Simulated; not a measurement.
# C4H7NO: results and run times by method

C4H7NO (SMILES CC(C#N)CO) has 13 atoms, and is taken here as neutral and with spin multiplicity 1. A run at the CCSD(T)/def2-SVP level (119 basis functions) took 46 s, on 2 threads of an AMD EPYC (Zen 3). Every run below took under a minute.

Neighbour distances include: C–O 1.40 Å, C–N 1.16 Å, C–C 1.46 to 1.55 Å, O–H 0.97 Å. Single points, run with an electronic-structure code. Each one ran with 2 threads of an AMD EPYC (Zen 3).
- MP2 (def2-TZVPP, 284 functions; 6 frozen orbitals): 23 s; energy −286.05502 hartree, correlation energy −1.09684 hartree
- CCSD(T) (def2-SVP, 119 functions; 6 frozen orbitals): 46 s; energy −285.59799 hartree, correlation energy −0.96950 hartree

No ratio is drawn from the two times, since the runs differ in settings.

Another geometry was used too. Neighbour distances include: C–O 1.40 Å, C–N 1.14 Å, C–C 1.44 to 1.54 Å, O–H 0.96 Å. Single point, run with an electronic-structure code. Settings: def2-SVP (119 functions); no search from other starts. r²SCAN-D4 took 6.3 s on 2 threads of an AMD EPYC (Zen 3). Result: energy −286.20728 hartree, HOMO–LUMO gap 7.15 eV.

The CCSD(T)/def2-SVP run was launched with `dft run input.yaml --threads 2 --pin off --max-ram 5220MiB --events-out events.jsonl --progress --plain --runs-dir runs`.

Times are wall-clock times, each measured once on a shared host, where other jobs can slow it. The program was a development build of December 2026, and later builds may differ in speed. Unless noted, its times include a search for a lower state from other starts. The results hold for the settings shown, and need not be converged.
